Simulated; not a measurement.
# The cost of calculations on IrAl2

The system is a crystal of composition IrAl2. A relaxation of cell and atoms at the r²SCAN level (6 atoms, 10×10×10 k mesh) finished in 14 min, on 1 thread of an Arm Neoverse N1.

Starting cell: 6 atoms, space group Cmmm, edges of 6.140, 6.140 and 3.865 Å, angles of 90°, 90° and 144.1°, 14.25 Å³ per atom. Relaxation of cell and atoms, run with an electronic-structure code. Settings: plane waves to 500 eV with PAW; a 10×10×10 k mesh; no spin polarisation. r²SCAN took 14 min on 1 thread of an Arm Neoverse N1. Result: relaxed volume 14.03 Å³/atom, no gap.

Starting cell: 6 atoms, space group Cmmm, edges of 6.131, 6.131 and 3.845 Å, angles of 90°, 90° and 144.1°, 14.12 Å³ per atom. Relaxation of cell and atoms, run with an electronic-structure code. Settings: plane waves to 420 eV with PAW; a 10×10×10 k mesh; no spin polarisation. PBEsol took 2.3 min on 1 thread of an AMD EPYC 7R13 (Zen 3). Result: relaxed volume 14.00 Å³/atom, no gap.

The r²SCAN run was launched with `dft run input.yaml --threads 1 --pin off --max-ram 2560MiB --backend cpu --events-out ev --progress --plain --runs-dir out`.

Each time is the wall time of a single run on a shared host, where other jobs can slow it. The program was a development build of December 2026, and later builds may differ in speed. Results belong to these settings; their convergence is not shown here.
